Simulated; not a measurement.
# The cost of calculations on AlSi2NH6Cl2

AlSi2NH6Cl2 has 12 atoms, and is taken here as neutral and with spin multiplicity 1. A run at the r²SCAN-D4/def2-SVP level (134 basis functions) took 3.9 s, on 2 threads of an Arm Neoverse V2. Every run below took under ten seconds.

Neighbour distances include: Al–Cl 2.06 Å, Al–Si 2.52 Å, Si–N 1.71 to 1.77 Å, Si–H 1.45 to 1.49 Å. Single points, run with an electronic-structure code. Hardware for each run: 2 threads of an Arm Neoverse V2.

| Method | Basis | Energy (hartree) | HOMO–LUMO gap (eV) | Wall time | Notes |
| --- | --- | --- | --- | --- | --- |
| r²SCAN-D4 | def2-SVP (134 functions) | −1799.56657 | 2.81 | 3.9 s | no search from other starts |
| HF | STO-3G (56 functions) | −1776.83153 | – | 0.32 s |  |

No cost ratio is given, since the runs differ in settings.

The r²SCAN-D4/def2-SVP run was launched with `dft run input.yaml --threads 2 --pin off --max-ram 6090MiB --events-out events.jsonl --progress --plain --runs-dir runs`.

Times are wall-clock times, each measured once on a host shared with other jobs, which makes it rough. The times of the program are those of a development build of December 2026. Unless noted, its times include a search for a lower state from other starts. Results belong to these settings; their convergence is not shown here.
